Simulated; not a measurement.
What PBE and CCSD(T) cost for CH4SeSi

CH4SeSi has 7 atoms, and is taken here as neutral and with spin multiplicity 1. A run at the CCSD(T)/def2-TZVPP level (177 basis functions) needed 65 s, on 2 threads of an Arm Neoverse V1. Every run below took under five minutes.

Neighbour distances: Si–Se 2.20 Å, C–Se 1.98 Å, Se–H 1.51 Å, C–H 1.09 Å. Single points, computed with an electronic-structure code. Settings: def2-TZVPP (177 functions). Each run used 2 threads of an Arm Neoverse V1.

Method     Energy (hartree)  Correlation energy (hartree)  HOMO–LUMO gap (eV)  Wall time  Notes
PBE-D4     −2730.90862       –                             –                   2.6 s
r²SCAN-D4  −2731.39868       –                             –                   4.9 s
B3LYP-D4   −2731.53294       –                             –                   3.3 s
PBE0-D4    −2731.01172       –                             2.14                3.2 s
ωB97M-V    −2731.27649       –                             –                   13 s
CCSD(T)    −2729.49123       −0.62734                      –                   65 s       15 frozen orbitals

At the same numerical settings on the same kind of machine, r²SCAN-D4 took about 1.9 times as long as PBE-D4, ωB97M-V about 4.9 times and CCSD(T) about 25 times.

The CCSD(T) run was launched with:
    dft run in.yaml --threads 2 --pin off --events-out ev --progress --plain --max-ram 4352MiB

Times are wall-clock times, each measured once on a host shared with other jobs, which makes it rough. The times of the program are those of a development build of December 2026. Unless noted, its times include a search for a lower state from other starts. Results belong to these settings; their convergence is not shown here.
